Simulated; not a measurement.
VH3O4 at 6 levels of theory: results, times and hardware

VH3O4 has 8 atoms, and is taken here as neutral and with spin multiplicity 1. A run at the CCSD(T)/def2-TZVP level (187 basis functions) took 1.8 min, on 4 threads of an Arm Neoverse V2, building on an earlier run.

Neighbour distances include: V–O 1.57 to 1.81 Å, O–O 1.42 Å, V–H 2.03 to 2.04 Å, O–H 0.97 Å. Single points, computed with an electronic-structure code. Settings: def2-TZVP (187 functions); no search from other starts; started from an earlier run. Hardware for each run: 4 threads of an Arm Neoverse V2.

Method     Energy (hartree)  Correlation energy (hartree)  HOMO–LUMO gap (eV)  Dipole (D)  Wall time  Notes
PBE-D4     −1246.37258       –                             1.78                3.64        1.9 s      also forces
B97M-V     −1246.53291       –                             2.23                –           8.0 s
r²SCAN-D4  −1246.70956       –                             2.11                –           3.4 s
PBE0-D4    −1246.30570       –                             4.33                –           2.9 s
ωB97M-V    −1246.66691       –                             9.05                –           8.0 s
CCSD(T)    −1245.61892       −1.58906                      –                   –           1.8 min    9 frozen orbitals

No ratio to PBE-D4 is drawn for the higher levels, since the runs differ in settings.

The CCSD(T) run was launched with:
    dft run in.yaml --threads 4 --pin off --events-out ev --progress --plain --max-ram 3916MiB

Each time is the wall time of a single run on a shared host, where other jobs can slow it. The program was a development build of December 2026, and later builds may differ in speed. The results hold for the settings shown, and need not be converged.
